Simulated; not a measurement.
# Timings for C3H11NSi3: r²SCAN, CCSD(T) and more

C3H11NSi3 (SMILES C#CC[SiH2]N([SiH3])[SiH3]) has 18 atoms, and is taken here as neutral and with spin multiplicity 1. A run at the CCSD(T)/def2-SVP level (165 basis functions) needed 11 s, on 4 threads of an Intel Xeon 6975P-C (Granite Rapids). Every run below took under a minute.

Neighbour distances include: Si–N 1.76 to 1.77 Å, Si–C 1.91 Å, C–C 1.22 to 1.45 Å, Si–H 1.50 to 1.51 Å. Single points, computed with an electronic-structure code. Each one ran with 4 threads of an Intel Xeon 6975P-C (Granite Rapids).

| Method | Basis | Energy (hartree) | Correlation energy (hartree) | Wall time | Notes |
| --- | --- | --- | --- | --- | --- |
| MP2 | def2-TZVPP (404 functions) | −1042.42931 | −1.06381 | 7.8 s | 19 frozen orbitals |
| CCSD(T) | def2-SVP (165 functions) | −1041.83777 | −0.98010 | 11 s | 19 frozen orbitals |

No ratio is drawn from the two times, since the runs differ in settings.

Another geometry was used too. Neighbour distances include: Si–N 1.74 to 1.75 Å, Si–C 1.90 Å, C–C 1.20 to 1.44 Å, Si–H 1.46 to 1.47 Å. Single point, run with an electronic-structure code. Settings: def2-SVP (165 functions); no search from other starts. r²SCAN-D4 took 1.1 s on 4 threads of an Intel Xeon 6975P-C (Granite Rapids). Result: energy −1043.56007 hartree.

The CCSD(T)/def2-SVP run was launched with `dft run input.yaml --threads 4 --pin off --max-ram 7830MiB --events-out events.jsonl --progress --plain --runs-dir runs`.

Times are wall-clock times, each measured once on a host shared with other jobs, which makes it rough. The times of the program are those of a development build of December 2026. Unless noted, its times include a search for a lower state from other starts. Results belong to these settings; their convergence is not shown here.
